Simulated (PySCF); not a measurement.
# The cost of calculations on C8H14O

C8H14O (SMILES OCC1CC2CCC1C2) has 23 atoms, and is taken here as neutral and with spin multiplicity 1. An NMR calculation at the PBE0/pcSseg-1 level (223 basis functions) needed 35 s in PySCF, on 1 thread of an Arm Neoverse V2. Every run below took under a minute.

Neighbour distances: C–O 1.40 Å, C–C 1.53 to 1.55 Å, O–H 0.96 Å, C–H 1.10 to 1.11 Å. NMR calculations, computed with PySCF 2.14.0 (with in-house routines). Settings: pcSseg-1 (223 functions); density fitting. Each run used 1 thread of an Arm Neoverse V2.

| Method | Mean C shielding (ppm) | Mean H shielding (ppm) | HOMO–LUMO gap (eV) | Wall time | Notes |
| --- | --- | --- | --- | --- | --- |
| PBE0 | 142.5 | 29.71 | 8.59 | 35 s | also field gradients |
| mPW1PW91 | 141.7 | 29.76 | 8.65 | 36 s |  |

No ratio is drawn from the two times, since the runs differ in settings.

Each time is the wall time of a single run on a host shared with other jobs, which makes it rough. Results belong to these settings; their convergence is not shown here.
